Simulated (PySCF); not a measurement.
# The cost of calculations on C6H4N2O2

C6H4N2O2 (SMILES N#CC1=CC(=CNC=O)O1) has 14 atoms, and is taken here as neutral and with spin multiplicity 1. An NMR calculation at the CAM-B3LYP/pcSseg-1 level (190 basis functions) needed 48 s in PySCF, on 1 thread of an Intel Xeon Platinum 8375C (Ice Lake). Every run below took under a minute.

Neighbour distances include: C–O 1.20 to 1.42 Å, C–N 1.15 to 1.37 Å, C–C 1.33 to 1.45 Å, N–H 1.01 Å. NMR calculation with field gradients, run with PySCF 2.14.0 (with in-house routines). Settings: pcSseg-1 (190 functions); density fitting; continuum solvent, chloroform. CAM-B3LYP took 48 s on 1 thread of an Intel Xeon Platinum 8375C (Ice Lake). Result: mean C shielding 46.8 ppm, mean H shielding 24.27 ppm, HOMO–LUMO gap 6.67 eV.

Another geometry was used too. Neighbour distances include: C–O 1.21 to 1.42 Å, C–N 1.15 to 1.38 Å, C–C 1.33 to 1.45 Å, N–H 1.01 Å. Single point, run with PySCF 2.14.0 (with in-house routines). Settings: cc-pVDZ (160 functions); density fitting; continuum solvent, dimethylsulfoxide. BP86 took 13 s on 1 thread of an Intel Xeon Platinum 8375C (Ice Lake). Result: energy −490.95291 hartree, HOMO–LUMO gap 2.76 eV, dipole 3.55 D.

Each time is the wall time of a single run on a host shared with other jobs, which makes it rough. Results belong to these settings; their convergence is not shown here.
